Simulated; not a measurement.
What PBE and CCSDT(Q) cost for Si2H2

Si2H2 has 4 atoms, and is taken here with a charge of +1 and with spin multiplicity 4, which need not be its ground state. A run at the CCSDT(Q)/cc-pVTZ level (96 basis functions) took 11 s, on one NVIDIA H100 GPU and 2 threads of an AMD EPYC 7R13 (Zen 3).

Neighbour distances: Si–Si 2.27 Å, Si–H 1.51 Å. Single points, run with an electronic-structure code.

Method    Basis                       Energy (hartree)  Correlation energy (hartree)  Wall time  Hardware                                            Notes
LDA       cc-pVTZ (96 functions)      −577.40207        –                             2.9 s      1 × NVIDIA H100 + 2 threads, AMD EPYC 7R13 (Zen 3)  unrestricted
PBE       cc-pVTZ (96 functions)      −579.44986        –                             2.5 s      1 × NVIDIA H100 + 2 threads, AMD EPYC 7R13 (Zen 3)  unrestricted
r²SCAN    cc-pVTZ (96 functions)      −579.69565        –                             2.1 s      1 × NVIDIA H100 + 2 threads, AMD EPYC 7R13 (Zen 3)  unrestricted
HF        cc-pVTZ (96 functions)      −578.65296        –                             1.9 s      1 thread, AMD EPYC 7R13 (Zen 3)                     unrestricted
B3LYP     cc-pVTZ (96 functions)      −579.78491        –                             4.3 s      1 × NVIDIA H100 + 2 threads, AMD EPYC 7R13 (Zen 3)  unrestricted
PBE0      cc-pVTZ (96 functions)      −579.50325        –                             2.6 s      1 × NVIDIA H100 + 2 threads, AMD EPYC 7R13 (Zen 3)  unrestricted
ωB97M-V   cc-pVTZ (96 functions)      −579.69443        –                             2.6 s      1 × NVIDIA H100 + 2 threads, AMD EPYC 7R13 (Zen 3)  unrestricted
B2PLYP    cc-pVTZ (96 functions)      −579.50101        –                             2.8 s      1 × NVIDIA H100 + 2 threads, AMD EPYC 7R13 (Zen 3)  10 frozen orbitals; unrestricted
RPA@PBE   cc-pVTZ (96 functions)      −578.97801        −0.35258                      6.0 s      1 × NVIDIA H100 + 2 threads, AMD EPYC 7R13 (Zen 3)  10 frozen orbitals; unrestricted
CCSD(T)   cc-pVTZ (96 functions)      −578.84558        −0.19260                      6.0 s      1 × NVIDIA H100 + 2 threads, AMD EPYC 7R13 (Zen 3)  10 frozen orbitals; unrestricted
CCSD(T)   def2-QZVPP (200 functions)  −578.86485        −0.20276                      5.5 s      1 × NVIDIA H100 + 2 threads, AMD EPYC 7R13 (Zen 3)  10 frozen orbitals; unrestricted
CCSDT(Q)  cc-pVTZ (96 functions)      −578.84790        −0.19492                      11 s       1 × NVIDIA H100 + 2 threads, AMD EPYC 7R13 (Zen 3)  10 frozen orbitals; unrestricted
CCSDTQ    6-31G (30 functions)        −578.63575        −0.09264                      34 s       1 × NVIDIA H100 + 2 threads, AMD EPYC 7R13 (Zen 3)  10 frozen orbitals; unrestricted
full CI   6-31G (30 functions)        −578.63575        –                             29 s       1 × NVIDIA H100 + 2 threads, AMD EPYC 7R13 (Zen 3)  10 frozen orbitals; restricted open-shell

No ratio to PBE/cc-pVTZ is drawn for the higher levels, because of different settings or searches for a lower state. CCSDT(Q)/cc-pVTZ lies 2.32 millihartree below CCSD(T)/cc-pVTZ. A busy host probably lengthened the runs of CCSDTQ/6-31G and full CI/6-31G.

The CCSDT(Q)/cc-pVTZ run was launched with:
    dft run in.yaml --threads 2 --pin off --events-out ev --progress --plain --max-ram 24576MiB --backend cuda --devices 0, --max-vram 18GiB

Times are wall-clock times, each measured once on a shared host, where other jobs can slow it. Other jobs may have used the GPU too. The times of the program are those of a development build of December 2026. Unless noted, its times include a search for a lower state from other starts. Results belong to these settings; their convergence is not shown here.
